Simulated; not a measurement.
# What PBE and CCSD(T) cost for B2As3

B2As3 has 5 atoms, and is taken here with a charge of −1 and with spin multiplicity 1. A run at the CCSD(T)/def2-SVPD level (154 basis functions) finished in 97 s, on 4 threads of an Arm Neoverse N1, building on an earlier run. Every run below took under five minutes.

Neighbour distances: As–As 2.52 Å, B–As 1.92 to 2.25 Å, B–B 1.77 Å. Single points, run with an electronic-structure code. Settings: no search from other starts. Each one ran with 4 threads of an Arm Neoverse N1.

| Method | Basis | Energy (hartree) | Correlation energy (hartree) | HOMO–LUMO gap (eV) | Wall time | Notes |
| --- | --- | --- | --- | --- | --- | --- |
| PBE-D4 | def2-TZVPD (236 functions) | −6756.34044 | – | 1.14 | 6.5 s | started from an earlier run; also forces |
| r²SCAN-D4 | def2-TZVPD (236 functions) | −6757.35009 | – | 1.30 | 12 s | started from an earlier run |
| HF | 6-31G (99 functions) | −6750.87645 | – | 7.08 | 1.8 s |  |
| B3LYP-D4 | 6-31G (99 functions) | −6756.41678 | – | 2.29 | 2.8 s |  |
| BHLYP-D4 | def2-TZVPD (236 functions) | −6757.31606 | – | 3.97 | 15 s | started from an earlier run |
| PBE0-D4 | def2-TZVPD (236 functions) | −6756.52648 | – | 2.56 | 14 s | started from an earlier run |
| B2PLYP | def2-TZVPD (236 functions) | −6756.23785 | – | – | 18 s | 29 frozen orbitals; started from an earlier run |
| MP2 | def2-TZVPD (236 functions) | −6752.98721 | −1.00853 | – | 12 s | 29 frozen orbitals; started from an earlier run |
| RPA@PBE | def2-TZVPD (236 functions) | −6753.38452 | −1.48470 | – | 12 s | 29 frozen orbitals; started from an earlier run |
| CCSD(T) | def2-SVPD (154 functions) | −6752.02303 | −0.93215 | – | 97 s | 29 frozen orbitals; started from an earlier run |

At the same numerical settings on the same kind of machine, B3LYP-D4/6-31G took about 1.5 times as long as HF/6-31G. No ratio to HF/6-31G is drawn for the other higher levels, since the runs differ in settings.

The CCSD(T)/def2-SVPD run was launched with `dft run in.yaml --threads 4 --pin off --events-out ev --progress --plain --max-ram 4787MiB`.

Each time is the wall time of a single run on a host shared with other jobs, which makes it rough. The program was a development build of December 2026, and later builds may differ in speed. Results belong to these settings; their convergence is not shown here.
